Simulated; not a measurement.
CHNSi2: results and run times by method

CHNSi2 (SMILES [Si-]#C[N+]#[SiH]) has 5 atoms, and is taken here as neutral and with spin multiplicity 1. A run at the r²SCAN-D4/def2-SVP level (69 basis functions) finished in 0.82 s, on 1 thread of an Intel Xeon 6975P-C (Granite Rapids). Every run below took under ten seconds.

Neighbour distances: Si–N 1.65 Å, Si–C 1.76 Å, C–N 1.24 Å, Si–H 1.47 Å. Single points, run with an electronic-structure code. Hardware for each run: 1 thread of an Intel Xeon 6975P-C (Granite Rapids).

Method     Basis                    Energy (hartree)  HOMO–LUMO gap (eV)  Wall time  Notes
r²SCAN-D4  def2-SVP (69 functions)  −671.95199        0.75                0.82 s     no search from other starts
HF         STO-3G (29 functions)    −662.73067        –                   0.14 s

No ratio is drawn from the two times, since the runs differ in settings.

The r²SCAN-D4/def2-SVP run was launched with:
    dft run input.yaml --threads 1 --pin off --max-ram 2610MiB --events-out events.jsonl --progress --plain --runs-dir runs

Times are wall-clock times, each measured once on a shared host, where other jobs can slow it. The times of the program are those of a development build of December 2026. Unless noted, its times include a search for a lower state from other starts. Results belong to these settings; their convergence is not shown here.
